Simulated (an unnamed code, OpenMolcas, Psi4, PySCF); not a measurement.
# Timings for C2H5NO: PBE, CCSD(T) and more

C2H5NO (SMILES CC=NO) has 9 atoms, and is taken here as neutral and with spin multiplicity 1. A run at the CCSD(T)/def2-SVP level (81 basis functions) finished in 17 s in the unnamed code, on 1 thread of an Arm Neoverse V1.

Neighbour distances include: N–O 1.39 Å, C–N 1.27 Å, C–C 1.48 Å, O–H 0.96 Å. Single points, run with the unnamed code. Settings: def2-SVP (81 functions). Hardware for each run: 1 thread of an Arm Neoverse V1.

| Method | Energy (hartree) | Correlation energy (hartree) | HOMO–LUMO gap (eV) | Wall time | Notes |
| --- | --- | --- | --- | --- | --- |
| BLYP | −208.90624 | – | 5.08 | 4.5 s |  |
| PBE | −208.73070 | – | 5.10 | 4.5 s |  |
| r²SCAN | −208.85636 | – | 5.54 | 8.7 s |  |
| HF | −207.72872 | – | 15.16 | 1.8 s |  |
| B3LYP | −208.97790 | – | 7.09 | 5.1 s |  |
| HSE06 | −208.72840 | – | 6.80 | 5.4 s |  |
| ωB97M-V | −208.88557 | – | 12.25 | 50 s |  |
| PBE-QIDH | −208.64801 | – | – | 7.5 s | 4 frozen orbitals |
| MP2 | −208.35652 | −0.62780 | – | 2.3 s | 4 frozen orbitals |
| RPA@PBE | −208.68650 | −0.99221 | – | 8.7 s | 4 frozen orbitals |
| CCSD(T) | −208.41382 | −0.68510 | – | 17 s | 4 frozen orbitals |

On like hardware and at like settings, ωB97M-V took about 11 times as long as PBE, PBE-QIDH about 1.7 times and RPA@PBE about 1.9 times. No ratio to PBE is drawn for MP2 or CCSD(T), since the runs differ in settings. MP2 gives 92 % of the correlation energy of CCSD(T).

The geometry is the same as above. Single points, run with Psi4 1.11. Settings: def2-SVP (81 functions).

| Method | Energy (hartree) | Correlation energy (hartree) | HOMO–LUMO gap (eV) | Dipole (D) | Hardware | Notes |
| --- | --- | --- | --- | --- | --- | --- |
| PBE | −208.73070 | – | 5.10 | 0.29 | 1 thread, Intel Xeon 6975P-C (Granite Rapids) |  |
| r²SCAN | −208.85637 | – | 5.54 | 0.44 | 1 thread, Intel Xeon 6975P-C (Granite Rapids) | also forces |
| HF | −207.72872 | – | 15.16 | 0.93 | 1 thread, AMD EPYC 9R45 (Zen 5) |  |
| PBE0 | −208.73893 | – | 7.60 | 0.50 | 1 thread, AMD EPYC 9R45 (Zen 5) |  |
| B2PLYP | −208.76204 | – | – | – | 1 thread, Intel Xeon 6975P-C (Granite Rapids) | 4 frozen orbitals; density fitting for correlation |
| MP2 | −208.35652 | −0.62780 | – | – | 1 thread, AMD EPYC 9R45 (Zen 5) | 4 frozen orbitals |
| MP3 | −208.38364 | −0.65492 | – | – | 1 thread, Intel Xeon Platinum 8259CL (Cascade Lake) | 4 frozen orbitals |
| CCSD | −208.39287 | −0.66415 | – | – | 1 thread, AMD EPYC 9R45 (Zen 5) | 4 frozen orbitals |

No ratio to PBE is drawn for the higher levels, since the runs differ in hardware or settings. MP2 gives 95 % of the correlation energy of CCSD.

The geometry is the same as above. Single points, computed with PySCF 2.14.0.

| Method | Basis | Energy (hartree) | Correlation energy (hartree) | HOMO–LUMO gap (eV) | Dipole (D) | Hardware | Notes |
| --- | --- | --- | --- | --- | --- | --- | --- |
| PBE | def2-SVP (81 functions) | −208.73070 | – | 5.10 | 0.29 | 1 thread, Arm Neoverse V1 |  |
| r²SCAN | def2-SVP (81 functions) | −208.85636 | – | 5.54 | 0.44 | 1 thread, Arm Neoverse V1 |  |
| HF | def2-SVP (81 functions) | −207.72872 | – | 15.16 | 0.93 | 1 thread, Arm Neoverse V1 | also forces |
| PBE0 | def2-SVP (81 functions) | −208.73893 | – | 7.60 | 0.50 | 1 thread, Arm Neoverse V1 |  |
| B2PLYP | def2-SVP (81 functions) | −208.76211 | – | – | – | 1 thread, Arm Neoverse V1 | 4 frozen orbitals |
| MP2 | cc-pVDZ (81 functions) | −208.53458 | −0.62834 | – | – | 1 thread, Arm Neoverse V2 | 4 frozen orbitals |
| CCSD(T) | def2-SVP (81 functions) | −208.41382 | −0.68510 | – | – | 1 thread, Arm Neoverse V1 | 4 frozen orbitals |

The geometry is the same as above. Single points, run with OpenMolcas 26.06. Settings: def2-SVP (81 functions). Each one ran with 1 thread of an Arm Neoverse V1.

| Method | Energy (hartree) | Correlation energy (hartree) | HOMO–LUMO gap (eV) | Dipole (D) | Notes |
| --- | --- | --- | --- | --- | --- |
| PBE | −208.73070 | – | 5.10 | 0.29 | also forces |
| r²SCAN | −208.85636 | – | 5.54 | 0.44 | also forces |
| HF | −207.72872 | – | 15.16 | 0.93 | also forces |
| PBE0 | −208.73893 | – | 7.60 | 0.50 | also forces |
| B2PLYP | −208.76211 | – | – | – | 4 frozen orbitals |
| MP2 | −208.35652 | −0.62780 | – | – | 4 frozen orbitals |
| CCSD(T) | −208.41382 | −0.68510 | – | – | 4 frozen orbitals |

MP2 gives 92 % of the correlation energy of CCSD(T).

The CCSD(T)/def2-SVP (unnamed code) run was launched with `dft run input.yaml --threads 1 --pin off --max-ram 3480MiB --events-out events.jsonl --progress --plain --runs-dir runs`.

Times are wall-clock times, each measured once on a shared host, where other jobs can slow it. The times of the unnamed code are those of a development build of December 2026. Unless noted, its times include a search for a lower state from other starts. Results belong to these settings; their convergence is not shown here.
